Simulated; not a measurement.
# CH4BClSi at 6 levels of theory: results, times and hardware

CH4BClSi has 8 atoms, and is taken here as neutral and with spin multiplicity 1. A run at the CCSD(T)/def2-TZVPP level (202 basis functions) finished in 62 s, on 2 threads of an Arm Neoverse V1. Every run below took under five minutes.

Neighbour distances include: C–Cl 1.73 Å, Si–C 1.73 Å, B–C 1.51 Å, Si–H 1.47 to 1.48 Å. Single points, computed with an electronic-structure code. Settings: def2-TZVPP (202 functions). Each run used 2 threads of an Arm Neoverse V1.
- PBE-D4: 2.8 s; energy −814.60075 hartree
- r²SCAN-D4: 5.5 s; energy −814.93053 hartree
- B3LYP-D4: 3.5 s; energy −815.08757 hartree
- PBE0-D4: 3.5 s; energy −814.67391 hartree, HOMO–LUMO gap 4.36 eV
- ωB97M-V: 11 s; energy −814.94856 hartree
- CCSD(T) (12 frozen orbitals): 62 s; energy −813.93334 hartree, correlation energy −0.64702 hartree

With matching settings and hardware, r²SCAN-D4 took about 2.0 times as long as PBE-D4, ωB97M-V about 3.9 times and CCSD(T) about 22 times.

The CCSD(T) run was launched with `dft run in.yaml --threads 2 --pin off --events-out ev --progress --plain --max-ram 4352MiB`.

Times are wall-clock times, each measured once on a shared host, where other jobs can slow it. The times of the program are those of a development build of December 2026. Unless noted, its times include a search for a lower state from other starts. The results hold for the settings shown, and need not be converged.
